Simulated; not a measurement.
What PBE and CCSD(T) cost for AlHOF

AlHOF (SMILES [O-][AlH][F]) has 4 atoms, and is taken here with a charge of −1 and with spin multiplicity 1. A run at the CCSD(T)/def2-TZVPPD level (145 basis functions) took 8.0 s, on 2 threads of an Intel Xeon 6975P-C (Granite Rapids). Every run below took under ten seconds.

Neighbour distances: Al–F 1.70 Å, Al–O 1.63 Å, Al–H 1.62 Å. Single points, run with an electronic-structure code. Settings: def2-TZVPPD (145 functions). Each run used 2 threads of an Intel Xeon 6975P-C (Granite Rapids).

Method     Energy (hartree)  Correlation energy (hartree)  HOMO–LUMO gap (eV)  Wall time  Notes
PBE-D4     −418.02487        –                             –                   1.1 s
r²SCAN-D4  −418.22691        –                             –                   1.7 s
B3LYP-D4   −418.36300        –                             –                   1.6 s
PBE0-D4    −418.03538        –                             5.14                1.2 s
ωB97M-V    −418.27060        –                             –                   3.8 s
CCSD(T)    −417.62423        −0.62427                      –                   8.0 s      7 frozen orbitals

At the same numerical settings on the same kind of machine, r²SCAN-D4 took about 1.5 times as long as PBE-D4, ωB97M-V about 3.3 times and CCSD(T) about 7.0 times.

The CCSD(T) run was launched with:
    dft run in.yaml --threads 2 --pin off --events-out ev --progress --plain --max-ram 4352MiB

Each time is the wall time of a single run on a host shared with other jobs, which makes it rough. The program was a development build of December 2026, and later builds may differ in speed. Unless noted, its times include a search for a lower state from other starts. Results belong to these settings; their convergence is not shown here.
